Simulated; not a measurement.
# Timings for C5H5F3O2: r²SCAN, CCSD(T) and more

C5H5F3O2 (SMILES O=CC1CC(C(F)(F)F)O1) has 15 atoms, and is taken here as neutral and with spin multiplicity 1. A run at the CCSD(T)/def2-SVP level (165 basis functions) needed 2.8 min, on 2 threads of an Intel Xeon at 2.7 GHz. Every run below took under five minutes.

Neighbour distances: C–F 1.34 to 1.35 Å, C–O 1.20 to 1.45 Å, C–C 1.52 to 1.54 Å, C–H 1.10 to 1.12 Å. Single points, run with an electronic-structure code. Each one ran with 2 threads of an Intel Xeon at 2.7 GHz.
- MP2 (def2-TZVPP, 380 functions; 10 frozen orbitals): 32 s; energy −642.52621 hartree, correlation energy −2.00004 hartree
- CCSD(T) (def2-SVP, 165 functions; 10 frozen orbitals): 2.8 min; energy −641.41499 hartree, correlation energy −1.66061 hartree

No ratio is drawn from the two times, since the runs differ in settings.

Another geometry was used too. Neighbour distances: C–F 1.33 to 1.34 Å, C–O 1.20 to 1.44 Å, C–C 1.51 to 1.54 Å, C–H 1.09 to 1.10 Å. Single point, run with an electronic-structure code. Settings: def2-SVP (165 functions); no search from other starts. r²SCAN-D4 took 3.9 s on 2 threads of an Intel Xeon at 2.7 GHz. Result: energy −642.68200 hartree, HOMO–LUMO gap 4.18 eV.

The CCSD(T)/def2-SVP run was launched with `dft run input.yaml --threads 2 --pin off --max-ram 5220MiB --events-out events.jsonl --progress --plain --runs-dir runs`.

Times are wall-clock times, each measured once on a shared host, where other jobs can slow it. The program was a development build of December 2026, and later builds may differ in speed. Unless noted, its times include a search for a lower state from other starts. The results hold for the settings shown, and need not be converged.
